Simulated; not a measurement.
# The cost of calculations on SiPH2

SiPH2 (SMILES [Si]=[PH2+]) has 4 atoms, and is taken here with a charge of +1 and with spin multiplicity 1. A run at the CCSD(T)/def2-TZVPP level (112 basis functions) finished in 3.6 s, on 1 thread of an Intel Xeon Platinum 8488C (Sapphire Rapids). Every run below took under ten seconds.

Neighbour distances: Si–P 2.18 Å, P–H 1.46 Å. Single points, computed with an electronic-structure code. Each one ran with 1 thread of an Intel Xeon Platinum 8488C (Sapphire Rapids).

| Method | Basis | Energy (hartree) | Correlation energy (hartree) | HOMO–LUMO gap (eV) | Wall time | Notes |
| --- | --- | --- | --- | --- | --- | --- |
| PBE0 | def2-TZVPD (104 functions) | −631.45532 | – | 4.40 | 2.8 s | also forces |
| CCSD(T) | def2-TZVPP (112 functions) | −630.80180 | −0.28071 | – | 3.6 s | 10 frozen orbitals |

No ratio is drawn from the two times, since the runs differ in settings.

Another geometry was used too. Neighbour distances: Si–P 2.22 Å, P–H 1.41 Å. Single point, run with an electronic-structure code. Settings: def2-SVP (46 functions); no search from other starts. r²SCAN-D4 took 0.56 s on 1 thread of an Intel Xeon Platinum 8488C (Sapphire Rapids). Result: energy −631.42551 hartree.

The CCSD(T)/def2-TZVPP run was launched with `dft run input.yaml --threads 1 --pin off --max-ram 2610MiB --events-out events.jsonl --progress --plain --runs-dir runs`.

Times are wall-clock times, each measured once on a host shared with other jobs, which makes it rough. The program was a development build of December 2026, and later builds may differ in speed. Unless noted, its times include a search for a lower state from other starts. The results hold for the settings shown, and need not be converged.
